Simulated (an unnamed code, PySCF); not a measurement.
# How long does PBE0 take for C5H7N3S?

C5H7N3S (SMILES C=Cn1ncc(SC)n1) has 16 atoms, and is taken here as neutral and with spin multiplicity 1. An NMR calculation at the PBE0/pcSseg-1 level (195 basis functions) needed 33 s in PySCF, on 1 thread of an Intel Xeon 6975P-C (Granite Rapids).

Neighbour distances include: C–S 1.73 to 1.81 Å, N–N 1.32 to 1.33 Å, C–N 1.31 to 1.38 Å, C–C 1.32 to 1.41 Å. Single points, run with the unnamed code. Each one ran with 4 threads of an Arm Neoverse V1.
- r²SCAN-D4 (def2-SVP, 165 functions; no search from other starts): energy −756.51954 hartree
- HF (STO-3G, 56 functions): energy −745.42790 hartree

Another geometry was used too. Neighbour distances include: C–S 1.73 to 1.81 Å, N–N 1.32 Å, C–N 1.32 to 1.38 Å, C–C 1.32 to 1.41 Å. NMR calculation with field gradients and fields on a grid, run with PySCF 2.14.0 (with in-house routines). Settings: pcSseg-1 (195 functions); density fitting. PBE0 took 33 s on 1 thread of an Intel Xeon 6975P-C (Granite Rapids). Result: mean C shielding 75.6 ppm, mean H shielding 26.84 ppm, HOMO–LUMO gap 5.20 eV.

The r²SCAN-D4/def2-SVP run was launched with `dft run input.yaml --threads 4 --pin off --max-ram 7830MiB --events-out events.jsonl --progress --plain --runs-dir runs`.

Each time is the wall time of a single run on a host shared with other jobs, which makes it rough. The results hold for the settings shown, and need not be converged.
